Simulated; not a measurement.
# C3H10Si at 3 levels of theory: results, times and hardware

C3H10Si has 14 atoms, and is taken here with a charge of −1 and with spin multiplicity 2. A run at the PBE0-D4/def2-TZVPD level (244 basis functions) finished in 24 s, on 4 threads of an Intel Xeon at 2.8 GHz, building on an earlier run. Every run below took under a minute.

Neighbour distances: Si–C 1.90 Å, C–C 1.53 Å, Si–H 1.50 Å, C–H 1.10 to 1.11 Å. Single points, run with an electronic-structure code. Settings: def2-TZVPD (244 functions); unrestricted; no search from other starts; started from an earlier run. Each one ran with 4 threads of an Intel Xeon at 2.8 GHz.

| Method | Energy (hartree) | Wall time |
| --- | --- | --- |
| PBE-D4 | −409.51580 | 13 s |
| r²SCAN-D4 | −409.72706 | 29 s |
| PBE0-D4 | −409.56622 | 24 s |

No ratio to PBE-D4 is drawn for r²SCAN-D4 or PBE0-D4, because of a start from an earlier run. The highest filled level lies above zero in at least one run, where the extra charge is then held only by the finite basis.

The PBE0-D4 run was launched with `dft run in.yaml --threads 4 --pin off --events-out ev --progress --plain --max-ram 3916MiB`.

Times are wall-clock times, each measured once on a host shared with other jobs, which makes it rough. The program was a development build of December 2026, and later builds may differ in speed. The results hold for the settings shown, and need not be converged.
